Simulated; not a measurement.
# What HF and r²SCAN cost for C2H3BrFSi

C2H3BrFSi (SMILES F[CH][CH][SiH]Br) has 8 atoms, and is taken here as neutral and with spin multiplicity 2. A run at the r²SCAN-D4/def2-SVP level (107 basis functions) needed 4.2 s, on 2 threads of an Arm Neoverse V2. Every run below took under ten seconds.

Neighbour distances include: Si–Br 2.24 Å, Si–C 1.85 Å, C–F 1.35 Å, C–C 1.33 Å. Single points, run with an electronic-structure code. Settings: unrestricted. Each one ran with 2 threads of an Arm Neoverse V2.

| Method | Basis | Energy (hartree) | Wall time | Notes |
| --- | --- | --- | --- | --- |
| r²SCAN-D4 | def2-SVP (107 functions) | −3040.82589 | 4.2 s | no search from other starts |
| HF | STO-3G (45 functions) | −3004.84008 | 0.38 s |  |

No cost ratio is given, since the runs differ in settings. ⟨S²⟩ of the unrestricted determinant reaches 1.02, against 0.75 for a pure spin state.

The r²SCAN-D4/def2-SVP run was launched with `dft run input.yaml --threads 2 --pin off --max-ram 4350MiB --events-out events.jsonl --progress --plain --runs-dir runs`.

Times are wall-clock times, each measured once on a shared host, where other jobs can slow it. The program was a development build of December 2026, and later builds may differ in speed. Unless noted, its times include a search for a lower state from other starts. The results hold for the settings shown, and need not be converged.
